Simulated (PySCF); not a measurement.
# C3H10N2Si at 3 levels of theory: results, times and hardware

C3H10N2Si (SMILES C=C[SiH](N)NC) has 16 atoms, and is taken here as neutral and with spin multiplicity 1. A TDDFT calculation at the HSE06/def2-SVPD level (204 basis functions) needed 32 s in PySCF, on 1 thread of an Arm Neoverse V2. Every run below took under a minute.

Neighbour distances include: Si–N 1.72 to 1.73 Å, Si–C 1.89 Å, C–N 1.44 Å, C–C 1.32 Å. TDDFT calculations with polarisability, run with PySCF 2.14.0 (with in-house routines). Settings: def2-SVPD (204 functions); density fitting. Each one ran with 1 thread of an Arm Neoverse V2.

| Method | Lowest singlet excitation (eV) | HOMO–LUMO gap (eV) | Wall time | Notes |
| --- | --- | --- | --- | --- |
| LDA | 3.73 | 3.68 | 24 s | 3 singlets and 5 triplets; also fields on a grid |
| HSE06 | 4.92 | 5.35 | 32 s | 3 singlets and 2 triplets; Tamm–Dancoff |
| PBE0 | 4.97 | 6.13 | 31 s | 6 singlets and 2 triplets; also fields on a grid |

No ratio to LDA is drawn for HSE06 or PBE0, since the runs differ in settings.

Each time is the wall time of a single run on a host shared with other jobs, which makes it rough. The results hold for the settings shown, and need not be converged.
